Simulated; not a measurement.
# CH6BClGeO: results and run times by method

CH6BClGeO (SMILES ClBC[O][GeH3]) has 11 atoms, and is taken here as neutral and with spin multiplicity 1. A run at the CCSD(T)/def2-TZVPP level (267 basis functions) took 3.0 min, on 4 threads of an Intel Xeon at 2.6 GHz. Every run below took under five minutes.

Neighbour distances include: Ge–O 1.78 Å, B–Cl 1.75 Å, C–O 1.41 Å, B–C 1.56 Å. Single points, run with an electronic-structure code. Each run used 4 threads of an Intel Xeon at 2.6 GHz.

| Method | Basis | Energy (hartree) | Correlation energy (hartree) | HOMO–LUMO gap (eV) | Dipole (D) | Wall time | Notes |
| --- | --- | --- | --- | --- | --- | --- | --- |
| PBE-D4 | def2-TZVPP (267 functions) | −2678.40674 | – | 3.69 | 1.05 | 2.6 s | also forces |
| r²SCAN-D4 | def2-TZVPP (267 functions) | −2678.97084 | – | 4.33 | 1.13 | 4.5 s | also forces |
| PBE0-D4 | def2-TZVPP (267 functions) | −2678.51329 | – | 6.18 | – | 3.4 s |  |
| ωB97M-V | def2-TZVPP (267 functions) | −2678.88489 | – | 10.53 | 1.17 | 11 s | also forces |
| ωB97X-V | def2-TZVPP (267 functions) | −2678.79083 | – | 10.83 | – | 8.0 s |  |
| B2PLYP | def2-TZVPP (267 functions) | −2678.47557 | – | – | – | 5.5 s | 17 frozen orbitals |
| MP2 | def2-QZVPP (510 functions) | −2677.21396 | −1.27457 | – | – | 26 s | 17 frozen orbitals |
| CCSD(T) | def2-TZVPP (267 functions) | −2676.91841 | −1.04064 | – | – | 3.0 min | 17 frozen orbitals |

At the same numerical settings on the same kind of machine, r²SCAN-D4/def2-TZVPP took about 1.7 times as long as PBE-D4/def2-TZVPP, and ωB97M-V/def2-TZVPP about 4.2 times. No ratio to PBE-D4/def2-TZVPP is drawn for the other higher levels, since the runs differ in settings.

The CCSD(T)/def2-TZVPP run was launched with `dft run in.yaml --threads 4 --pin off --events-out ev --progress --plain --max-ram 10444MiB`.

Times are wall-clock times, each measured once on a host shared with other jobs, which makes it rough. The times of the program are those of a development build of December 2026. Unless noted, its times include a search for a lower state from other starts. Results belong to these settings; their convergence is not shown here.
